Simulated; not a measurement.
# CrF3 at 3 levels of theory: results, times and hardware

CrF3 has 4 atoms, and is taken here with a charge of −1 and with spin multiplicity 3, which need not be its ground state. A run at the PBE0-D4/def2-TZVPD level (168 basis functions) needed 30 s, on 4 threads of an Arm Neoverse V2. Every run below took under a minute.

Neighbour distances: Cr–F 1.73 Å. Single points, computed with an electronic-structure code. Settings: def2-TZVPD (168 functions); unrestricted; no search from other starts. Each run used 4 threads of an Arm Neoverse V2.

| Method | Energy (hartree) | Wall time | Notes |
| --- | --- | --- | --- |
| PBE-D4 | −1343.81901 | 5.5 s | started from an earlier run |
| r²SCAN-D4 | −1344.17027 | 12 s | started from an earlier run |
| PBE0-D4 | −1343.80485 | 30 s |  |

No ratio to PBE-D4 is drawn for r²SCAN-D4 or PBE0-D4, because of different settings or a start from an earlier run. The highest filled level lies above zero in at least one run, where the extra charge is then held only by the finite basis. ⟨S²⟩ of the unrestricted determinant reaches 2.40, against 2.00 for a pure spin state.

The PBE0-D4 run was launched with `dft run in.yaml --threads 4 --pin off --events-out ev --progress --plain --max-ram 3916MiB`.

Each time is the wall time of a single run on a host shared with other jobs, which makes it rough. The times of the program are those of a development build of December 2026. Results belong to these settings; their convergence is not shown here.
